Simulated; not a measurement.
Si2NH7O6: results and run times by method

Si2NH7O6 has 16 atoms, and is taken here as neutral and with spin multiplicity 1. A run at the CCSD(T)/def2-SVP level (169 basis functions) needed 3.5 s, on one NVIDIA H100 GPU and 2 threads of an AMD EPYC 7R13 (Zen 3), building on an earlier run. Every run below took under ten seconds.

Neighbour distances: Si–O 1.64 to 1.67 Å, Si–N 1.71 to 1.74 Å, O–H 0.96 to 0.98 Å, N–H 1.02 Å. Single points, computed with an electronic-structure code. Settings: no search from other starts.

Method        Basis                      Energy (hartree)  Correlation energy (hartree)  HOMO–LUMO gap (eV)  Dipole (D)  Wall time  Hardware                                            Notes
PBE-D4        def2-TZVP (333 functions)  −1089.12936       –                             5.75                –           8.0 s      1 × NVIDIA H100 + 2 threads, AMD EPYC 7R13 (Zen 3)  started from an earlier run
B97M-V        def2-TZVP (333 functions)  −1089.66442       –                             6.40                –           6.5 s      1 × NVIDIA H100 + 2 threads, AMD EPYC 7R13 (Zen 3)  started from an earlier run
r²SCAN-D4     def2-TZVP (333 functions)  −1089.67303       –                             6.74                2.03        7.5 s      1 × NVIDIA H100 + 2 threads, AMD EPYC 7R13 (Zen 3)  started from an earlier run; also forces
HF            STO-3G (60 functions)      −1072.26164       –                             19.88               –           0.56 s     2 threads, AMD EPYC 7R13 (Zen 3)
CAM-B3LYP-D4  def2-TZVP (333 functions)  −1089.83653       –                             10.39               –           9.5 s      1 × NVIDIA H100 + 2 threads, AMD EPYC 7R13 (Zen 3)  started from an earlier run
LC-ωPBE       def2-TZVP (333 functions)  −1089.48494       –                             13.21               –           9.0 s      1 × NVIDIA H100 + 2 threads, AMD EPYC 7R13 (Zen 3)  started from an earlier run
PBE0-D4       def2-TZVP (333 functions)  −1089.18579       –                             8.18                –           8.5 s      1 × NVIDIA H100 + 2 threads, AMD EPYC 7R13 (Zen 3)  started from an earlier run
MP2           def2-TZVP (333 functions)  −1088.10365       −1.85395                      –                   –           5.5 s      1 × NVIDIA H100 + 2 threads, AMD EPYC 7R13 (Zen 3)  17 frozen orbitals; started from an earlier run
RPA@PBE       def2-TZVP (333 functions)  −1088.95474       −2.81604                      –                   –           5.5 s      1 × NVIDIA H100 + 2 threads, AMD EPYC 7R13 (Zen 3)  17 frozen orbitals; started from an earlier run
CCSD(T)       def2-SVP (169 functions)   −1086.90821       −1.53507                      –                   –           3.5 s      1 × NVIDIA H100 + 2 threads, AMD EPYC 7R13 (Zen 3)  17 frozen orbitals; started from an earlier run

No ratio to PBE-D4/def2-TZVP is drawn for the higher levels, because of different settings or a start from an earlier run.

The CCSD(T)/def2-SVP run was launched with:
    dft run in.yaml --threads 2 --pin off --events-out ev --progress --plain --max-ram 32768MiB --backend cuda --devices 0, --max-vram 18GiB

Times are wall-clock times, each measured once on a shared host, where other jobs can slow it. Other jobs may have used the GPU too. The times of the program are those of a development build of December 2026. The results hold for the settings shown, and need not be converged.
